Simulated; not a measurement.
# RuP at 3 levels of theory: results, times and hardware

The system is a crystal of composition RuP. A run at the r²SCAN level (2 atoms, 12×12×12 k mesh) needed 6.7 s, on 2 threads of an Arm Neoverse V1. Every run below took under ten seconds.

Cell: 2 atoms, space group F-43m, edges of 3.684 Å, angles of 60°, 17.68 Å³ per atom. Single points with forces, stress and populations, computed with an electronic-structure code. Settings: a 12×12×12 k mesh; no spin polarisation. Each one ran with 2 threads of an Arm Neoverse V1.
- LDA (plane waves to 420 eV with PAW): 2.8 s; no gap, pressure −8.0 GPa
- PBEsol (plane waves to 420 eV with PAW): 2.9 s; no gap, pressure −5.0 GPa
- r²SCAN (plane waves to 500 eV with PAW; also fields on a grid): 6.7 s; no gap, pressure −2.6 GPa

No ratio to LDA is drawn for r²SCAN, since the runs differ in settings.

The r²SCAN run was launched with `dft run input.yaml --threads 2 --pin off --max-ram 2662MiB --backend cpu --events-out ev --progress --plain --runs-dir out`.

Times are wall-clock times, each measured once on a shared host, where other jobs can slow it. The program was a development build of December 2026, and later builds may differ in speed. Results belong to these settings; their convergence is not shown here.
